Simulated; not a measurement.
# What PBE and CCSD(T) cost for GaH2Te

GaH2Te has 4 atoms, and is taken here as neutral and with spin multiplicity 2. A run at the CCSD(T)/def2-TZVPP level (126 basis functions) needed 30 s, on 2 threads of an Arm Neoverse V1.

Neighbour distances: Ga–Te 2.50 Å, Ga–H 1.56 Å. Single points, computed with an electronic-structure code. Settings: def2-TZVPP (126 functions); unrestricted; core potential. Hardware for each run: 2 threads of an Arm Neoverse V1.

| Method | Energy (hartree) | Correlation energy (hartree) | Wall time | Notes |
| --- | --- | --- | --- | --- |
| PBE-D4 | −2193.78058 | – | 6.5 s |  |
| r²SCAN-D4 | −2194.17746 | – | 14 s |  |
| B3LYP-D4 | −2194.23072 | – | 4.1 s |  |
| PBE0-D4 | −2193.84077 | – | 4.4 s |  |
| ωB97M-V | −2193.94277 | – | 29 s |  |
| CCSD(T) | −2192.11016 | −0.67004 | 30 s | 13 frozen orbitals |

No ratio to PBE-D4 is drawn for the higher levels, because of different settings or searches for a lower state.

The CCSD(T) run was launched with `dft run in.yaml --threads 2 --pin off --events-out ev --progress --plain --max-ram 4352MiB`.

Each time is the wall time of a single run on a host shared with other jobs, which makes it rough. The program was a development build of December 2026, and later builds may differ in speed. Unless noted, its times include a search for a lower state from other starts. Results belong to these settings; their convergence is not shown here.
